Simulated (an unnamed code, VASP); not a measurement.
# How long does r²SCAN take for CdCP2?

The system is a crystal of composition CdCP2. A relaxation of cell and atoms at the r²SCAN+rVV10 level (8 atoms, 8×4×4 k mesh) needed 4.3 min in the unnamed code, on 4 threads of an Intel Xeon Platinum 8259CL (Cascade Lake).

Starting cell: 8 atoms, space group Pmc2_1, edges of 2.918, 8.021 and 5.208 Å, angles of 90°, 15.24 Å³ per atom. Relaxation of cell and atoms, computed with the unnamed code. Further output: fields on a grid. Settings: plane waves to 500 eV with PAW; an 8×4×4 k mesh; no spin polarisation. r²SCAN+rVV10 took 4.3 min on 4 threads of an Intel Xeon Platinum 8259CL (Cascade Lake). Result: relaxed volume 16.03 Å³/atom, no gap.

The cell is the same as at the start above. Single point with forces, stress and fields on a grid, computed with VASP 6.6.1. Settings: plane waves to 600 eV with PAW (C, Cd, P); a 6×4×4 k mesh; no spin polarisation; PBEsol. Result: no gap, pressure 0.2 GPa, largest force 0.046 eV/Å.

The r²SCAN+rVV10 run was launched with `dft run input.yaml --threads 4 --pin off --max-ram 4608MiB --backend cpu --events-out ev --progress --plain --runs-dir out`.

Each time is the wall time of a single run on a shared host, where other jobs can slow it. The unnamed code was a development build of December 2026, and later builds may differ in speed. The results hold for the settings shown, and need not be converged.
